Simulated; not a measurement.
# HfSiH3 at 10 levels of theory: results, times and hardware

HfSiH3 has 5 atoms, and is taken here as neutral and with spin multiplicity 4, which need not be its ground state. A run at the CCSDT(Q)/def2-TZVPP level (140 basis functions) needed 95 s, on one NVIDIA H100 GPU and 2 threads of an AMD EPYC 7R13 (Zen 3). Every run below took under five minutes.

Neighbour distances: Hf–Si 2.79 Å, Si–H 1.49 Å. Single points, computed with an electronic-structure code. Settings: unrestricted; core potential.

| Method | Basis | Energy (hartree) | Correlation energy (hartree) | Dipole (D) | Wall time | Hardware | Notes |
| --- | --- | --- | --- | --- | --- | --- | --- |
| PBE | def2-TZVPP (140 functions) | −339.01882 | – | – | 19 s | 1 × NVIDIA H100 + 2 threads, AMD EPYC 7R13 (Zen 3) |  |
| r²SCAN | def2-TZVPP (140 functions) | −339.15128 | – | 3.40 | 21 s | 1 × NVIDIA H100 + 2 threads, AMD EPYC 7R13 (Zen 3) | also forces |
| HF | def2-TZVPP (140 functions) | −338.04878 | – | – | 30 s | 1 thread, AMD EPYC 7R13 (Zen 3) |  |
| B3LYP | def2-TZVPP (140 functions) | −339.19861 | – | – | 9.5 s | 1 × NVIDIA H100 + 2 threads, AMD EPYC 7R13 (Zen 3) |  |
| HSE06 | def2-TZVPP (140 functions) | −339.01083 | – | – | 8.0 s | 1 × NVIDIA H100 + 2 threads, AMD EPYC 7R13 (Zen 3) |  |
| ωB97M-V | def2-SVP (65 functions) | −338.92122 | – | 3.24 | 44 s | 1 thread, Intel Xeon at 2.8 GHz | also forces |
| B2PLYP | def2-TZVPP (140 functions) | −338.85425 | – | – | 12 s | 1 × NVIDIA H100 + 2 threads, AMD EPYC 7R13 (Zen 3) | 9 frozen orbitals |
| RPA@PBE | def2-TZVPP (140 functions) | −338.43011 | −0.41933 | – | 12 s | 1 × NVIDIA H100 + 2 threads, AMD EPYC 7R13 (Zen 3) | 9 frozen orbitals |
| CCSD(T) | def2-SVP (65 functions) | −338.11154 | −0.17994 | – | 2.4 min | 1 thread, Intel Xeon at 2.8 GHz | 9 frozen orbitals; also forces |
| CCSDT(Q) | def2-TZVPP (140 functions) | −338.27162 | −0.22284 | – | 95 s | 1 × NVIDIA H100 + 2 threads, AMD EPYC 7R13 (Zen 3) | 9 frozen orbitals |

No ratio to PBE/def2-TZVPP is drawn for the higher levels, because of different hardware or settings or searches for a lower state. A busy host probably lengthened several of these runs.

The CCSDT(Q)/def2-TZVPP run was launched with `dft run in.yaml --threads 2 --pin off --events-out ev --progress --plain --max-ram 24576MiB --backend cuda --devices 0, --max-vram 18GiB`.

Times are wall-clock times, each measured once on a host shared with other jobs, which makes it rough. Other jobs may have used the GPU too. The program was a development build of December 2026, and later builds may differ in speed. Unless noted, its times include a search for a lower state from other starts. The results hold for the settings shown, and need not be converged.
